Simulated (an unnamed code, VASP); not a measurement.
TiTaN3: results and run times by method

The system is a crystal of composition TiTaN3. A relaxation of cell and atoms at the r²SCAN+rVV10 level (10 atoms, 6×6×6 k mesh) took 35 min in VASP, with 1 MPI rank on an Intel Xeon.

Starting cell: 10 atoms, space group Pm-3m, edges of 5.339 Å, angles of 60°, 10.76 Å³ per atom. Relaxation of cell and atoms, run with VASP 6.6.1. Settings: plane waves to 660 eV with PAW (N, Ta_pv, Ti_sv); a 6×6×6 k mesh; no spin polarisation. r²SCAN+rVV10 took 35 min with 1 MPI rank on an Intel Xeon. Result: relaxed volume 10.92 Å³/atom, no gap.

The time of r²SCAN+rVV10 includes a first relaxation with PBE, which took 5.5 min.

Starting cell: 10 atoms, space group Fm-3m, edges of 5.565 Å, angles of 60°, 12.18 Å³ per atom. Relaxation of cell and atoms, run with the unnamed code. Settings: plane waves to 420 eV with PAW; a 6×6×6 k mesh; no spin polarisation; PBEsol. Result: relaxed volume 10.76 Å³/atom, no gap.

Each step of the r²SCAN+rVV10 run was launched with:
    mpirun -np 1 vasp_std > vasp.out

Times are wall-clock times, each measured once on a host shared with other jobs, which makes it rough. The unnamed code was a development build of December 2026. Results belong to these settings; their convergence is not shown here.
